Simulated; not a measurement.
BSnO: results and run times by method

BSnO (SMILES [O][B]=[Sn]) has 3 atoms, and is taken here as neutral and with spin multiplicity 2. A run at the CCSD(T)/def2-TZVPP level (112 basis functions) finished in 14 s, on 2 threads of an Arm Neoverse V1. Every run below took under a minute.

Neighbour distances: B–Sn 2.29 Å, B–O 1.21 Å. Single points, computed with an electronic-structure code. Settings: unrestricted; core potential. Hardware for each run: 2 threads of an Arm Neoverse V1.

Method   Basis                       Energy (hartree)  Correlation energy (hartree)  Dipole (D)  Wall time  Notes
PBE0     def2-TZVPD (133 functions)  −314.32106        –                             4.28        4.5 s      also forces
CCSD(T)  def2-TZVPP (112 functions)  −313.59363        −0.61878                      –           14 s       6 frozen orbitals

No ratio is drawn from the two times, since the runs differ in settings.

Another geometry was used too. Neighbour distances: B–Sn 2.29 Å, B–O 1.20 Å. Single point, computed with an electronic-structure code. Settings: def2-SVP (54 functions); unrestricted; no search from other starts; core potential. r²SCAN-D4 took 1.4 s on 2 threads of an Arm Neoverse V1. Result: energy −314.33365 hartree.

The CCSD(T)/def2-TZVPP run was launched with:
    dft run input.yaml --threads 2 --pin off --max-ram 4350MiB --events-out events.jsonl --progress --plain --runs-dir runs

Times are wall-clock times, each measured once on a host shared with other jobs, which makes it rough. The times of the program are those of a development build of December 2026. Unless noted, its times include a search for a lower state from other starts. The results hold for the settings shown, and need not be converged.
